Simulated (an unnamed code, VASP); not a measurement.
The cost of calculations on Si62As

The system is a supercell of composition Si62As with a charge of −2 per cell. A run at the HSE06 level (63 atoms, 1×1×1 shifted k mesh) took 8.0 min in the unnamed code, on 7 threads of an Arm Neoverse V2.

Cell: 63 atoms, edges of 10.866 Å, angles of 90°, 20.36 Å³ per atom. Single points with forces, populations and analysis of states, run with the unnamed code. Settings: a 1×1×1 shifted k mesh; spin-polarised; symmetry off. Hardware for each run: 7 threads of an Arm Neoverse V2.

Method  Basis        Gap (eV)  Largest force (eV/Å)  Net moment (μB)  Wall time
r²SCAN  PAW, 500 eV  0.29      0.350                 1.00             88 s
HSE06   PAW, 420 eV  –         0.426                 –                8.0 min

No cost ratio is given, since the runs differ in settings. At one k point in this cell, the results of HSE06 may be off.

Another structure of this composition, at the start: 63 atoms, edges of 10.860 Å, angles of 90°, 20.33 Å³ per atom. Relaxation of the atoms, computed with VASP 6.6.1. Further output: populations. Settings: plane waves to 450 eV with PAW (As, Si); a 1×1×1 k mesh; spin-polarised; PBEsol. Result: net moment 3.00 μB.

Times are wall-clock times, each measured once on a host shared with other jobs, which makes it rough. The times of the unnamed code are those of a development build of December 2026. With spin, its times can include a search for a lower state. Gaps lie between the cell's highest filled and lowest empty level on the k mesh. Results belong to these settings; their convergence is not shown here.
